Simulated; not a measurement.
# The cost of calculations on CH9NOSi2

CH9NOSi2 (SMILES N[SiH2]OC[SiH3]) has 14 atoms, and is taken here as neutral and with spin multiplicity 1. A run at the CCSD(T)/def2-TZVPP level (303 basis functions) took 8.6 min, on 4 threads of an AMD EPYC 9R14 (Zen 4). Every run below took under ten minutes.

Neighbour distances include: Si–O 1.65 Å, Si–N 1.70 Å, Si–C 1.89 Å, C–O 1.42 Å. Single points, run with an electronic-structure code. Hardware for each run: 4 threads of an AMD EPYC 9R14 (Zen 4).

| Method | Basis | Energy (hartree) | Correlation energy (hartree) | HOMO–LUMO gap (eV) | Dipole (D) | Wall time | Notes |
| --- | --- | --- | --- | --- | --- | --- | --- |
| PBE-D4 | def2-TZVPP (303 functions) | −752.11819 | – | 6.13 | 0.73 | 2.3 s | also forces |
| r²SCAN-D4 | def2-TZVPP (303 functions) | −752.48052 | – | 6.93 | 0.66 | 4.1 s | also forces |
| B3LYP-D4 | def2-TZVPP (303 functions) | −752.69691 | – | 7.86 | 0.57 | 4.7 s | also forces |
| PBE0-D4 | def2-TZVPP (303 functions) | −752.19090 | – | 8.38 | – | 3.2 s |  |
| ωB97X-V | def2-TZVPP (303 functions) | −752.48349 | – | 12.77 | – | 7.0 s |  |
| B2PLYP | def2-TZVPP (303 functions) | −752.25320 | – | – | – | 5.5 s | 13 frozen orbitals |
| MP2 | def2-QZVPP (581 functions) | −751.41225 | −0.94097 | – | – | 23 s | 13 frozen orbitals |
| CCSD(T) | def2-TZVPP (303 functions) | −751.41087 | −0.96683 | – | – | 8.6 min | 13 frozen orbitals |

On like hardware and at like settings, r²SCAN-D4/def2-TZVPP took about 1.8 times as long as PBE-D4/def2-TZVPP, and B3LYP-D4/def2-TZVPP about 2.0 times. No ratio to PBE-D4/def2-TZVPP is drawn for the other higher levels, since the runs differ in settings.

The CCSD(T)/def2-TZVPP run was launched with `dft run in.yaml --threads 4 --pin off --events-out ev --progress --plain --max-ram 10444MiB`.

Each time is the wall time of a single run on a shared host, where other jobs can slow it. The program was a development build of December 2026, and later builds may differ in speed. Unless noted, its times include a search for a lower state from other starts. Results belong to these settings; their convergence is not shown here.
